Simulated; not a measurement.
# Timings for C2H5ClGe: HF and r²SCAN

C2H5ClGe has 9 atoms, and is taken here as neutral and with spin multiplicity 1. A run at the r²SCAN-D4/def2-SVP level (103 basis functions) needed 3.6 s, on 2 threads of an Arm Neoverse N1. Every run below took under ten seconds.

Neighbour distances: Ge–Cl 2.16 Å, C–C 1.33 Å, Ge–H 1.67 Å, C–H 1.08 Å. No bond of normal length joins C2H4 and GeHCl, which come within 2.58 Å. Single points, run with an electronic-structure code. Each one ran with 2 threads of an Arm Neoverse N1.
- r²SCAN-D4 (def2-SVP, 103 functions; no search from other starts): 3.6 s; energy −2615.86172 hartree
- HF (STO-3G, 42 functions): 0.32 s; energy −2583.99160 hartree

No cost ratio is given, since the runs differ in settings.

The r²SCAN-D4/def2-SVP run was launched with `dft run input.yaml --threads 2 --pin off --max-ram 4350MiB --events-out events.jsonl --progress --plain --runs-dir runs`.

Times are wall-clock times, each measured once on a shared host, where other jobs can slow it. The program was a development build of December 2026, and later builds may differ in speed. Unless noted, its times include a search for a lower state from other starts. The results hold for the settings shown, and need not be converged.
